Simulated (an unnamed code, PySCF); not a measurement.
# How long does CCSD(T) take for C5H6O4?

C5H6O4 (SMILES C=C(C(=O)O)C(=O)OC) has 15 atoms, and is taken here as neutral and with spin multiplicity 1. A run at the CCSD(T)/def2-SVP level (156 basis functions) needed 70 s in the unnamed code, on 4 threads of an Arm Neoverse V1.

Neighbour distances: C–O 1.22 to 1.43 Å, C–C 1.35 to 1.50 Å, O–H 0.98 Å, C–H 1.10 to 1.11 Å. Single points, run with the unnamed code. Each run used 4 threads of an Arm Neoverse V1.

| Method | Basis | Energy (hartree) | Correlation energy (hartree) | Wall time | Notes |
| --- | --- | --- | --- | --- | --- |
| MP2 | def2-TZVPP (363 functions) | −494.20783 | −1.72086 | 13 s | 9 frozen orbitals |
| CCSD(T) | def2-SVP (156 functions) | −493.38320 | −1.47492 | 70 s | 9 frozen orbitals |

No cost ratio is given, since the runs differ in settings.

Another geometry was used too. Neighbour distances: C–O 1.20 to 1.42 Å, C–C 1.33 to 1.49 Å, O–H 0.97 Å, C–H 1.08 to 1.09 Å. TDDFT calculation with polarisability, computed with PySCF 2.14.0 (with in-house routines). Settings: def2-SVPD (240 functions); density fitting; PBE0 (6 singlets and 2 triplets). Result: lowest singlet excitation 4.52 eV, HOMO–LUMO gap 5.98 eV.

Another geometry was used too. Neighbour distances: C–O 1.20 to 1.42 Å, C–C 1.33 to 1.50 Å, O–H 0.97 Å, C–H 1.08 to 1.09 Å. Single point, computed with the unnamed code. Settings: def2-SVP (156 functions); no search from other starts. r²SCAN-D4 took 2.1 s on 4 threads of an Arm Neoverse V1. Result: energy −494.41121 hartree.

The CCSD(T)/def2-SVP run was launched with `dft run input.yaml --threads 4 --pin off --max-ram 7830MiB --events-out events.jsonl --progress --plain --runs-dir runs`.

Each time is the wall time of a single run on a shared host, where other jobs can slow it. The unnamed code was a development build of December 2026, and later builds may differ in speed. Unless noted, its times include a search for a lower state from other starts. The results hold for the settings shown, and need not be converged.
